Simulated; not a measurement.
# Zn3S4 at 2 levels of theory: results, times and hardware

The system is a crystal of composition Zn3S4. A run at the r²SCAN level (7 atoms, 6×6×4 k mesh) needed 49 s, on 1 thread of an Arm Neoverse V1.

Cell: 7 atoms, space group Cmm2, edges of 5.294, 5.294 and 6.341 Å, angles of 90°, 90° and 96°, 25.25 Å³ per atom. Single points with forces and stress, run with an electronic-structure code. Settings: a 6×6×4 k mesh; no spin polarisation. Each run used 1 thread of an Arm Neoverse V1.
- PBE (plane waves to 420 eV with PAW; also bands on a path, DOS, Bader charges, populations and fields on a grid): 4.5 min; gap 1.41 eV, pressure 0.0 GPa, largest force 0.005 eV/Å
- r²SCAN (plane waves to 500 eV with PAW): 49 s; gap 1.65 eV, pressure −1.7 GPa, largest force 0.277 eV/Å

No ratio is drawn from the two times, since the runs differ in settings.

The r²SCAN run was launched with `dft run input.yaml --threads 1 --pin off --max-ram 2560MiB --backend cpu --events-out ev --progress --plain --runs-dir out`.

Times are wall-clock times, each measured once on a host shared with other jobs, which makes it rough. The program was a development build of December 2026, and later builds may differ in speed. Gaps are read on the k mesh, which can miss the band edges. Results belong to these settings; their convergence is not shown here.
